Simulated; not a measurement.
# InSiHOBrF: results and run times by method

InSiHOBrF has 6 atoms, and is taken here as neutral and with spin multiplicity 1. A run at the r²SCAN-D4/def2-SVP level (109 basis functions) took 2.0 s, on 2 threads of an Arm Neoverse V2.

Neighbour distances: In–Br 2.67 Å, Si–F 1.65 Å, Si–O 1.64 Å, O–H 0.96 Å. No bond of normal length joins InBr and SiHOF, which come within 2.77 Å. Single points, run with an electronic-structure code. Each run used 2 threads of an Arm Neoverse V2.
- r²SCAN-D4 (def2-SVP, 109 functions; no search from other starts; core potential): 2.0 s; energy −3229.02264 hartree
- HF (STO-3G, 65 functions): 0.56 s; energy −8685.66468 hartree

No cost ratio is given, since the runs differ in settings.

The r²SCAN-D4/def2-SVP run was launched with `dft run input.yaml --threads 2 --pin off --max-ram 4350MiB --events-out events.jsonl --progress --plain --runs-dir runs`.

Times are wall-clock times, each measured once on a shared host, where other jobs can slow it. The program was a development build of December 2026, and later builds may differ in speed. Unless noted, its times include a search for a lower state from other starts. Results belong to these settings; their convergence is not shown here.
